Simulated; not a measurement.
# GeF3: results and run times by method

The system is a crystal of composition GeF3. A run at the r²SCAN level (4 atoms, 14×14×14 k mesh) finished in 44 s, on 1 thread of an Intel Xeon Platinum 8375C (Ice Lake). Every run below took under five minutes.

Cell: 4 atoms, space group Immm, edges of 5.546 Å, angles of 146.5°, 137.8° and 54.9°, 15.71 Å³ per atom. Single points with forces and stress, computed with an electronic-structure code. Settings: a 14×14×14 k mesh; no spin polarisation. Each run used 1 thread of an Intel Xeon Platinum 8375C (Ice Lake).
- PBE (plane waves to 420 eV with PAW; also bands on a path, DOS, Bader charges, populations and fields on a grid): 89 s; no gap, pressure 0.0 GPa, largest force 0.000 eV/Å
- r²SCAN (plane waves to 500 eV with PAW): 44 s; no gap, pressure −4.0 GPa, largest force 0.396 eV/Å

No cost ratio is given, since the runs differ in settings.

The r²SCAN run was launched with `dft run input.yaml --threads 1 --pin off --max-ram 2560MiB --backend cpu --events-out ev --progress --plain --runs-dir out`.

Each time is the wall time of a single run on a shared host, where other jobs can slow it. The program was a development build of December 2026, and later builds may differ in speed. Results belong to these settings; their convergence is not shown here.
